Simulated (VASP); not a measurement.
# What PBE and r²SCAN cost for W3MoAl

The system is a crystal of composition W3MoAl. A run at the r²SCAN level (5 atoms, 10×10×4 k mesh) took 20 min in VASP, with 1 MPI rank on a virtual AMD Turin.

Cell: 5 atoms, space group P4/mmm, edges of 3.386, 3.386 and 7.829 Å, angles of 90°, 17.95 Å³ per atom. Single points with forces and stress, computed with VASP 6.6.1. Settings: a 10×10×4 k mesh; no spin polarisation.
- PBE (plane waves to 500 eV with PAW (Al, Mo_sv, W_sv)): 2.8 min with 1 MPI rank on an Intel Xeon; no gap, pressure 0.3 GPa, largest force 0.057 eV/Å
- r²SCAN (plane waves to 550 eV with PAW (Al, Mo_sv, W_sv); also fields on a grid): 20 min with 1 MPI rank on a virtual AMD Turin; no gap, pressure −2.5 GPa, largest force 0.055 eV/Å

No cost ratio is given, since the runs differ in hardware and settings. The time of r²SCAN includes a first step with PBE, which took 5.2 min. A busy host probably lengthened the run of r²SCAN.

Each step of the r²SCAN run was launched with `mpirun -np 1 vasp_std > vasp.out`.

Each time is the wall time of a single run on a shared host, where other jobs can slow it. The results hold for the settings shown, and need not be converged.
